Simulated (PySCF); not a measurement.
What BP86 and CAM-B3LYP cost for C3AcN3

C3AcN3 has 7 atoms, and is taken here as neutral and with spin multiplicity 1. A run at the CAM-B3LYP level (171 basis functions) took 15 s in PySCF, on 4 threads of an Arm Neoverse V1, building on an earlier run. Every run below took under a minute.

Neighbour distances: Ac–C 2.54 Å, C–N 1.18 Å. Single points with forces, run with PySCF 2.14.0. Settings: Ac Stuttgart RSC 1997 with ECP60, C def2-SVP, N def2-SVP (171 functions); density fitting; started from an earlier run. Each one ran with 4 threads of an Arm Neoverse V1.

Method     Energy (hartree)  HOMO–LUMO gap (eV)  Dipole (D)  Wall time
BP86       −654.15381        4.08                6.57        9.0 s
M06-L      −654.03862        4.67                6.95        14 s
TPSS       −653.90151        4.20                6.68        13 s
CAM-B3LYP  −653.82160        8.31                7.08        15 s

No ratio to BP86 is drawn for M06-L, TPSS or CAM-B3LYP, because of a start from an earlier run.

The CAM-B3LYP run was launched with:
    OMP_NUM_THREADS=4 python run.py

Times are wall-clock times, each measured once on a shared host, where other jobs can slow it. The results hold for the settings shown, and need not be converged.
